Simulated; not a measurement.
# What r²SCAN and PBE0 cost for CH3FSZn

CH3FSZn (SMILES C[S][Zn][F]) has 7 atoms, and is taken here as neutral and with spin multiplicity 3, which need not be its ground state. A run at the PBE0/def2-TZVPD level (201 basis functions) needed 60 s, on 2 threads of an AMD EPYC (Zen 3). Every run below took under five minutes.

Neighbour distances: Zn–S 2.17 Å, Zn–F 1.75 Å, C–S 1.85 Å, C–H 1.11 Å. Single point, run with an electronic-structure code. Settings: def2-TZVPD (201 functions); unrestricted. PBE0 took 60 s on 2 threads of an AMD EPYC (Zen 3). Result: energy −2316.78939 hartree.

Another geometry was used too. Neighbour distances: Zn–S 2.24 Å, Zn–F 1.75 Å, C–S 1.82 Å, C–H 1.09 Å. Single point, run with an electronic-structure code. Settings: def2-SVP (92 functions); unrestricted; no search from other starts. r²SCAN-D4 took 9.6 s on 2 threads of an AMD EPYC (Zen 3). Result: energy −2316.67740 hartree.

The PBE0/def2-TZVPD run was launched with `dft run input.yaml --threads 2 --pin off --max-ram 4350MiB --events-out events.jsonl --progress --plain --runs-dir runs`.

Each time is the wall time of a single run on a shared host, where other jobs can slow it. The program was a development build of December 2026, and later builds may differ in speed. Unless noted, its times include a search for a lower state from other starts. The results hold for the settings shown, and need not be converged.
